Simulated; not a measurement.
# Timings for CFSSi: HF and r²SCAN

CFSSi (SMILES FC#[Si][S-]) has 4 atoms, and is taken here with a charge of −1 and with spin multiplicity 1. A run at the r²SCAN-D4/def2-SVPD level (94 basis functions) took 2.2 s, on 1 thread of an Arm Neoverse V1. Every run below took under ten seconds.

Neighbour distances: Si–S 2.04 Å, Si–C 1.73 Å, C–F 1.44 Å. Single points, run with an electronic-structure code. Each one ran with 1 thread of an Arm Neoverse V1.

| Method | Basis | Energy (hartree) | Wall time | Notes |
| --- | --- | --- | --- | --- |
| r²SCAN-D4 | def2-SVPD (94 functions) | −825.16390 | 2.2 s | no search from other starts |
| HF | STO-3G (28 functions) | −813.86124 | 0.16 s |  |

No ratio is drawn from the two times, since the runs differ in settings.

The r²SCAN-D4/def2-SVPD run was launched with `dft run input.yaml --threads 1 --pin off --max-ram 2610MiB --events-out events.jsonl --progress --plain --runs-dir runs`.

Times are wall-clock times, each measured once on a shared host, where other jobs can slow it. The program was a development build of December 2026, and later builds may differ in speed. Unless noted, its times include a search for a lower state from other starts. Results belong to these settings; their convergence is not shown here.
